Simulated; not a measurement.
# Ta2PN at 2 levels of theory: results, times and hardware

The system is a crystal of composition Ta2PN. A relaxation of cell and atoms at the r²SCAN level (12 atoms, 6×6×6 k mesh) needed 21 min, on 2 threads of an Intel Xeon at 2.5 GHz (Skylake/Cascade Lake).

Starting cell: 12 atoms, space group Pm, edges of 5.697, 5.697 and 6.135 Å, angles of 90°, 90° and 120°, 14.37 Å³ per atom. Relaxation of cell and atoms, run with an electronic-structure code. Settings: plane waves to 500 eV with PAW; a 6×6×6 k mesh; no spin polarisation. r²SCAN took 21 min on 2 threads of an Intel Xeon at 2.5 GHz (Skylake/Cascade Lake). Result: relaxed volume 14.42 Å³/atom, no gap.

Starting cell: 12 atoms, space group Amm2, edges of 5.665, 5.665 and 6.104 Å, angles of 90°, 90° and 120°, 14.14 Å³ per atom. Relaxation of cell and atoms, computed with an electronic-structure code. Settings: plane waves to 420 eV with PAW; a 6×6×6 k mesh; no spin polarisation. PBEsol took 11 min on 2 threads of an Intel Xeon Platinum 8259CL (Cascade Lake). Result: relaxed volume 13.94 Å³/atom, no gap.

The r²SCAN run was launched with `dft run input.yaml --threads 2 --pin off --max-ram 5120MiB --backend cpu --events-out ev --progress --plain --runs-dir out`.

Each time is the wall time of a single run on a shared host, where other jobs can slow it. The times of the program are those of a development build of December 2026. The results hold for the settings shown, and need not be converged.
